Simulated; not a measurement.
How long does CCSD(T) take for LiNHSF?

LiNHSF (SMILES F[S+]1[Li-][NH]1) has 5 atoms, and is taken here as neutral and with spin multiplicity 1. A run at the CCSD(T)/def2-TZVPP level (137 basis functions) needed 15 s, on 2 threads of an Intel Xeon at 2.7 GHz. Every run below took under a minute.

Neighbour distances include: S–F 1.69 Å, N–S 1.61 Å, Li–S 2.24 Å, Li–N 1.77 Å. Single points, run with an electronic-structure code. Each one ran with 2 threads of an Intel Xeon at 2.7 GHz.

Method   Basis                       Energy (hartree)  Correlation energy (hartree)  HOMO–LUMO gap (eV)  Dipole (D)  Wall time  Notes
PBE0     def2-TZVPD (149 functions)  −560.69136        –                             4.83                5.10        3.3 s      also forces
CCSD(T)  def2-TZVPP (137 functions)  −560.25703        −0.73299                      –                   –           15 s       7 frozen orbitals

No ratio is drawn from the two times, since the runs differ in settings.

The CCSD(T)/def2-TZVPP run was launched with:
    dft run input.yaml --threads 2 --pin off --max-ram 4350MiB --events-out events.jsonl --progress --plain --runs-dir runs

Each time is the wall time of a single run on a shared host, where other jobs can slow it. The times of the program are those of a development build of December 2026. Unless noted, its times include a search for a lower state from other starts. Results belong to these settings; their convergence is not shown here.
